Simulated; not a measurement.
# Al2NH3S: results and run times by method

Al2NH3S (SMILES [SH][Al]1[NH][AlH]1) has 7 atoms, and is taken here as neutral and with spin multiplicity 1. A run at the CCSD(T)/def2-TZVPP level (199 basis functions) took 47 s, on 2 threads of an Arm Neoverse V1. Every run below took under a minute.

Neighbour distances include: Al–S 2.19 Å, Al–Al 2.37 Å, Al–N 1.80 Å, S–H 1.35 Å. Single points, computed with an electronic-structure code. Settings: def2-TZVPP (199 functions). Each one ran with 2 threads of an Arm Neoverse V1.
- PBE-D4: 2.7 s; energy −939.22044 hartree
- r²SCAN-D4: 6.5 s; energy −939.61577 hartree
- B3LYP-D4: 3.6 s; energy −939.79560 hartree
- PBE0-D4: 3.9 s; energy −939.29677 hartree, HOMO–LUMO gap 4.89 eV
- ωB97M-V: 12 s; energy −939.64817 hartree
- CCSD(T) (16 frozen orbitals): 47 s; energy −938.27068 hartree, correlation energy −0.59522 hartree

With matching settings and hardware, r²SCAN-D4 took about 2.4 times as long as PBE-D4, ωB97M-V about 4.4 times and CCSD(T) about 17 times.

The CCSD(T) run was launched with `dft run in.yaml --threads 2 --pin off --events-out ev --progress --plain --max-ram 4352MiB`.

Each time is the wall time of a single run on a shared host, where other jobs can slow it. The program was a development build of December 2026, and later builds may differ in speed. Unless noted, its times include a search for a lower state from other starts. Results belong to these settings; their convergence is not shown here.
